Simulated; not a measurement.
As6 at 3 levels of theory: results, times and hardware

As6 has 6 atoms, and is taken here with a charge of −1 and with spin multiplicity 2. A run at the PBE0-D4/def2-TZVPD level (324 basis functions) finished in 31 s, on 4 threads of an Intel Xeon 6975P-C (Granite Rapids). Every run below took under a minute.

Neighbour distances: As–As 2.50 to 2.55 Å. Single points, run with an electronic-structure code. Settings: def2-TZVPD (324 functions); unrestricted; no search from other starts. Hardware for each run: 4 threads of an Intel Xeon 6975P-C (Granite Rapids).

Method     Energy (hartree)  Wall time  Notes
PBE-D4     −13413.50315      11 s       started from an earlier run
r²SCAN-D4  −13415.42562      20 s       started from an earlier run
PBE0-D4    −13413.86379      31 s

No ratio to PBE-D4 is drawn for r²SCAN-D4 or PBE0-D4, because of different settings or a start from an earlier run. The highest filled level lies above zero in at least one run, where the extra charge is then held only by the finite basis.

The PBE0-D4 run was launched with:
    dft run in.yaml --threads 4 --pin off --events-out ev --progress --plain --max-ram 8704MiB

Times are wall-clock times, each measured once on a host shared with other jobs, which makes it rough. The program was a development build of December 2026, and later builds may differ in speed. The results hold for the settings shown, and need not be converged.
